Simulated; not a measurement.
# The cost of calculations on Zr32SiO63

The system is a supercell of composition Zr32SiO63 with a charge of −2 per cell. A run at the HSE06 level (96 atoms, 1×1×1 shifted k mesh) finished in 33 s, on one NVIDIA GB200 GPU and 8 threads of an Arm Neoverse V2. Every run below took under a minute.

Cell: 96 atoms, edges of 10.256, 10.423 and 10.590 Å, angles of 90°, 99.6° and 90°, 11.63 Å³ per atom. Single point with forces, populations and analysis of states, run with an electronic-structure code. Settings: plane waves to 420 eV with PAW; a 1×1×1 shifted k mesh; no spin polarisation; symmetry off. HSE06 took 33 s on one NVIDIA GB200 GPU and 8 threads of an Arm Neoverse V2. Result: gap 1.93 eV, largest force 0.298 eV/Å.

Starting cell: 96 atoms, edges of 10.256, 10.423 and 10.590 Å, angles of 90°, 99.6° and 90°, 11.63 Å³ per atom. Its atoms' positions may differ from those above. Relaxation of the atoms, computed with an electronic-structure code. Further output: populations. Settings: plane waves to 420 eV with PAW; a 1×1×1 shifted k mesh; no spin polarisation; symmetry off. PBEsol took 12 s on one NVIDIA GB200 GPU and 8 threads of an Arm Neoverse V2. Result: gap 1.09 eV.

The HSE06 run was launched with `dft run in.yaml --threads 8 --pin off --max-ram 118750MiB --runs-dir r --events-out ev --progress --plain --backend cuda --devices 0, --max-vram 170GiB`.

Times are wall-clock times, each measured once on a shared host, where other jobs can slow it. Other jobs may have used the GPU too. The program was a development build of December 2026, and later builds may differ in speed. Gaps lie between the cell's highest filled and lowest empty level on the k mesh. Results belong to these settings; their convergence is not shown here.
